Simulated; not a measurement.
# How long does r²SCAN take for W2B?

The system is a crystal of composition W2B. A run at the r²SCAN level (3 atoms, 18×18×18 k mesh) needed 54 s, on 1 thread of an Intel Xeon Platinum 8375C (Ice Lake). Every run below took under a minute.

Starting cell: 3 atoms, space group I4/mmm, edges of 4.076 Å, angles of 104.6°, 104.6° and 119.7°, 16.96 Å³ per atom. Relaxation of cell and atoms, computed with an electronic-structure code. Settings: plane waves to 420 eV with PAW; a 6×6×6 k mesh; no spin polarisation. PBE took 47 s on 1 thread of an Intel Xeon Platinum 8375C (Ice Lake). Result: relaxed volume 13.69 Å³/atom, no gap.

Another cell: 3 atoms, space group I4/mmm, edges of 5.301 Å, angles of 149.4°, 149.4° and 43.8°, 12.84 Å³ per atom. Single point with forces and stress, run with an electronic-structure code. Settings: plane waves to 500 eV with PAW; an 18×18×18 k mesh; no spin polarisation. r²SCAN took 54 s on 1 thread of an Intel Xeon Platinum 8375C (Ice Lake). Result: no gap, pressure −4.3 GPa, largest force 0.208 eV/Å.

The r²SCAN run was launched with `dft run input.yaml --threads 1 --pin off --max-ram 2560MiB --backend cpu --events-out ev --progress --plain --runs-dir out`.

Times are wall-clock times, each measured once on a shared host, where other jobs can slow it. The program was a development build of December 2026, and later builds may differ in speed. The results hold for the settings shown, and need not be converged.
